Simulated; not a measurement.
# The cost of calculations on KNa3

KNa3 has 4 atoms, and is taken here as neutral and with spin multiplicity 3, which need not be its ground state. A run at the CCSD(T)/def2-TZVPP level (129 basis functions) took 81 s, on 4 threads of an Arm Neoverse V1, building on an earlier run. Every run below took under five minutes.

Neighbour distances: K–Na 3.90 Å, Na–Na 3.43 to 3.93 Å. Single points, computed with an electronic-structure code. Settings: unrestricted; no search from other starts. Each one ran with 4 threads of an Arm Neoverse V1.

| Method | Basis | Energy (hartree) | Correlation energy (hartree) | Wall time | Notes |
| --- | --- | --- | --- | --- | --- |
| BLYP | def2-TZVP (129 functions) | −1086.78904 | – | 3.1 s | started from an earlier run |
| PBE | def2-TZVP (129 functions) | −1086.23313 | – | 2.8 s | started from an earlier run |
| r²SCAN | def2-TZVP (129 functions) | −1086.66053 | – | 6.0 s | started from an earlier run |
| HF | 6-31G (66 functions) | −1084.65102 | – | 0.65 s |  |
| B3LYP | def2-TZVP (129 functions) | −1086.84686 | – | 4.0 s | started from an earlier run |
| BHLYP | def2-TZVP (129 functions) | −1086.76810 | – | 4.3 s | started from an earlier run |
| CAM-B3LYP | def2-TZVP (129 functions) | −1086.77619 | – | 4.6 s | started from an earlier run |
| B2PLYP | def2-TZVP (129 functions) | −1086.42861 | – | 4.9 s | 8 frozen orbitals; started from an earlier run |
| MP2 | def2-TZVP (129 functions) | −1085.39494 | −0.67580 | 2.3 s | 8 frozen orbitals; started from an earlier run |
| RPA@PBE | def2-TZVP (129 functions) | −1085.76568 | −1.07013 | 3.7 s | 8 frozen orbitals; started from an earlier run |
| CCSD(T) | def2-TZVPP (129 functions) | −1085.44906 | −0.72991 | 81 s | 8 frozen orbitals; started from an earlier run |

No ratio to PBE/def2-TZVP is drawn for the higher levels, because of different settings or a start from an earlier run. ⟨S²⟩ of the unrestricted determinant reaches 2.22, against 2.00 for a pure spin state.

The CCSD(T)/def2-TZVPP run was launched with `dft run in.yaml --threads 4 --pin off --events-out ev --progress --plain --max-ram 3916MiB`.

Each time is the wall time of a single run on a shared host, where other jobs can slow it. The program was a development build of December 2026, and later builds may differ in speed. Results belong to these settings; their convergence is not shown here.
